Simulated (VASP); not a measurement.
# What LDA and r²SCAN cost for Zr3Nb

The system is a slab of composition Zr3Nb. A run at the r²SCAN level (4 atoms, 11×7×1 k mesh) took 18 min in VASP, with 1 MPI rank on an Intel Xeon.

Cell: 4 atoms, edges of 3.144, 3.144 and 23.640 Å, angles of 90°, 90° and 120°. Single point with forces and stress, run with VASP 6.6.1. Settings: plane waves to 400 eV with PAW (Nb_sv, Zr_sv); a 15×15×1 k mesh; no spin polarisation. LDA+U (U = 6 eV on Nb) took 5.2 min with 1 MPI rank on an Intel Xeon. Result: no gap, largest force 0.454 eV/Å.

Another structure of this composition: 4 atoms, edges of 3.245, 5.155 and 19.747 Å, angles of 90°. Single point with forces, stress and fields on a grid, run with VASP 6.6.1. Settings: plane waves to 440 eV with PAW (Nb_sv, Zr_sv); an 11×7×1 k mesh; no spin polarisation. r²SCAN took 18 min with 1 MPI rank on an Intel Xeon. Result: no gap, largest force 1.470 eV/Å.

The forces show that the atoms are well away from equilibrium. The time of r²SCAN includes a first step with PBE, which took 4.3 min.

Each step of the r²SCAN run was launched with `mpirun -np 1 vasp_std > vasp.out`.

Times are wall-clock times, each measured once on a shared host, where other jobs can slow it. Results belong to these settings; their convergence is not shown here.
